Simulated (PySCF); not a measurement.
# CH6ClFOSi2: results and run times by method

CH6ClFOSi2 (SMILES F[SiH](CCl)O[SiH3]) has 12 atoms, and is taken here as neutral and with spin multiplicity 1. An NMR calculation at the B3LYP/pcSseg-1 level (153 basis functions) took 13 s in PySCF, on 1 thread of an Arm Neoverse V1. Every run below took under a minute.

Neighbour distances include: Si–F 1.62 Å, C–Cl 1.79 Å, Si–O 1.63 to 1.67 Å, Si–C 1.88 Å. NMR calculations, run with PySCF 2.14.0 (with in-house routines). Settings: pcSseg-1 (153 functions); density fitting. Each one ran with 1 thread of an Arm Neoverse V1.

| Method | Mean C shielding (ppm) | Mean H shielding (ppm) | HOMO–LUMO gap (eV) | Wall time |
| --- | --- | --- | --- | --- |
| LDA | 146.8 | 26.23 | 5.86 | 17 s |
| PBE | 147.3 | 26.80 | 5.99 | 20 s |
| B3LYP | 146.5 | 27.20 | 7.97 | 13 s |
| PBE0 | 152.9 | 27.02 | 8.46 | 13 s |
| mPW1PW91 | 151.9 | 27.10 | 8.50 | 13 s |

With matching settings and hardware, PBE0 took about 0.65 times as long as PBE. A ratio under one can come from fewer iterations or a quieter host.

Each time is the wall time of a single run on a shared host, where other jobs can slow it. Results belong to these settings; their convergence is not shown here.
